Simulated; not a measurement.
# Timings for Ga2S3: PBE, CCSD(T) and more

Ga2S3 has 5 atoms, and is taken here as neutral and with spin multiplicity 1. A run at the CCSD(T)/def2-TZVP level (207 basis functions) needed 83 s, on 4 threads of an Intel Xeon Platinum 8375C (Ice Lake), building on an earlier run. Every run below took under five minutes.

Neighbour distances: Ga–S 2.58 to 2.76 Å, S–S 2.13 Å. Single points, computed with an electronic-structure code. Settings: def2-TZVP (207 functions); no search from other starts; started from an earlier run. Hardware for each run: 4 threads of an Intel Xeon Platinum 8375C (Ice Lake).

| Method | Energy (hartree) | Correlation energy (hartree) | HOMO–LUMO gap (eV) | Dipole (D) | Wall time | Notes |
| --- | --- | --- | --- | --- | --- | --- |
| PBE-D4 | −5043.36609 | – | 2.48 | 1.28 | 3.2 s | also forces |
| r²SCAN-D4 | −5044.32359 | – | 2.79 | – | 6.0 s |  |
| BHLYP-D4 | −5044.37871 | – | 5.86 | – | 6.0 s |  |
| PBE0-D4 | −5043.51676 | – | 4.33 | – | 6.0 s |  |
| ωB97X-V | −5043.86859 | – | 8.17 | – | 12 s |  |
| CCSD(T) | −5040.21131 | −1.00532 | – | – | 83 s | 33 frozen orbitals |

No ratio to PBE-D4 is drawn for the higher levels, since the runs differ in settings.

The CCSD(T) run was launched with `dft run in.yaml --threads 4 --pin off --events-out ev --progress --plain --max-ram 8704MiB`.

Each time is the wall time of a single run on a host shared with other jobs, which makes it rough. The times of the program are those of a development build of December 2026. Results belong to these settings; their convergence is not shown here.
